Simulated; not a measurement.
Timings for C3H5NO: LDA, CCSD(T) and more

C3H5NO (SMILES CC1=C(O)N1) has 10 atoms, and is taken here as neutral and with spin multiplicity 1. A run at the CCSD(T)/def2-TZVPP level (225 basis functions) needed 46 s, on 2 threads of an AMD EPYC 9R45 (Zen 5).

Neighbour distances include: C–O 1.32 Å, C–N 1.44 to 1.59 Å, C–C 1.27 to 1.46 Å, O–H 0.96 Å. Single points, computed with an electronic-structure code. Each run used 2 threads of an AMD EPYC 9R45 (Zen 5).

Method     Basis                       Energy (hartree)  Correlation energy (hartree)  HOMO–LUMO gap (eV)  Dipole (D)  Wall time  Notes
LDA        def2-TZVPP (225 functions)  −245.22016        –                             4.10                –           0.60 s
BLYP-D4    def2-TZVPP (225 functions)  −247.21621        –                             3.93                –           1.1 s
B97M-V     def2-TZVPP (225 functions)  −247.24909        –                             4.65                –           3.3 s
r²SCAN-D4  def2-TZVPP (225 functions)  −247.14142        –                             4.87                0.98        1.9 s      also forces
BHLYP-D4   def2-TZVPP (225 functions)  −247.13304        –                             8.00                –           1.3 s
HSE06-D4   def2-TZVPP (225 functions)  −246.98731        –                             5.45                –           1.4 s
PBE0-D4    def2-TZVPP (225 functions)  −247.00039        –                             6.22                –           1.2 s
B2PLYP     def2-TZVPP (225 functions)  −247.07972        –                             –                   –           2.4 s      5 frozen orbitals
MP2        def2-QZVPP (435 functions)  −246.79574        −0.99592                      –                   –           9.5 s      5 frozen orbitals
RPA@PBE    def2-TZVPP (225 functions)  −247.19809        −1.46116                      –                   –           2.4 s      5 frozen orbitals
CCSD(T)    def2-TZVPP (225 functions)  −246.78318        −0.99479                      –                   –           46 s       5 frozen orbitals

With matching settings and hardware, B2PLYP/def2-TZVPP took about 2.3 times as long as BLYP-D4/def2-TZVPP, RPA@PBE/def2-TZVPP about 2.3 times and CCSD(T)/def2-TZVPP about 44 times. No ratio to BLYP-D4/def2-TZVPP is drawn for r²SCAN-D4/def2-TZVPP or MP2/def2-QZVPP, since the runs differ in settings.

The CCSD(T)/def2-TZVPP run was launched with:
    dft run in.yaml --threads 2 --pin off --events-out ev --progress --plain --max-ram 4352MiB

Times are wall-clock times, each measured once on a shared host, where other jobs can slow it. The program was a development build of December 2026, and later builds may differ in speed. Unless noted, its times include a search for a lower state from other starts. Results belong to these settings; their convergence is not shown here.
